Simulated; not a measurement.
# How long does CCSD(T) take for C3H7AgN2Si?

C3H7AgN2Si has 14 atoms, and is taken here as neutral and with spin multiplicity 1. A run at the CCSD(T)/def2-SVP level (154 basis functions) finished in 79 s, on 4 threads of an Arm Neoverse V1, building on an earlier run. Every run below took under five minutes.

Neighbour distances include: Ag–Si 2.38 Å, Ag–N 2.22 Å, N–N 1.35 Å, C–N 1.34 to 1.36 Å. Single points, computed with an electronic-structure code. Settings: no search from other starts. Hardware for each run: 4 threads of an Arm Neoverse V1.

| Method | Basis | Energy (hartree) | Correlation energy (hartree) | HOMO–LUMO gap (eV) | Dipole (D) | Wall time | Notes |
| --- | --- | --- | --- | --- | --- | --- | --- |
| PBE-D4 | def2-TZVP (274 functions) | −664.21385 | – | 3.13 | 8.40 | 4.4 s | core potential; started from an earlier run; also forces |
| revPBE-D4 | def2-TZVP (274 functions) | −664.59249 | – | 3.12 | – | 3.6 s | core potential; started from an earlier run |
| r²SCAN-D4 | def2-TZVP (274 functions) | −664.51221 | – | 3.41 | – | 8.0 s | core potential; started from an earlier run |
| HF | STO-3G (68 functions) | −5655.88077 | – | 9.35 | – | 0.60 s |  |
| B3LYP-D4 | def2-TZVP (274 functions) | −664.71156 | – | 4.52 | – | 6.0 s | core potential; started from an earlier run |
| PBE0-D4 | def2-TZVP (274 functions) | −664.22702 | – | 4.87 | – | 6.5 s | core potential; started from an earlier run |
| r²SCAN0-D4 | def2-TZVP (274 functions) | −664.43187 | – | 5.08 | – | 10 s | core potential; started from an earlier run |
| MP2 | def2-TZVP (274 functions) | −663.19687 | −1.51025 | – | – | 6.5 s | 10 frozen orbitals; core potential; started from an earlier run |
| CCSD(T) | def2-SVP (154 functions) | −662.58156 | −1.27716 | – | – | 79 s | 10 frozen orbitals; core potential; started from an earlier run |

No ratio to PBE-D4/def2-TZVP is drawn for the higher levels, since the runs differ in settings.

The CCSD(T)/def2-SVP run was launched with `dft run in.yaml --threads 4 --pin off --events-out ev --progress --plain --max-ram 4787MiB`.

Times are wall-clock times, each measured once on a host shared with other jobs, which makes it rough. The times of the program are those of a development build of December 2026. Results belong to these settings; their convergence is not shown here.
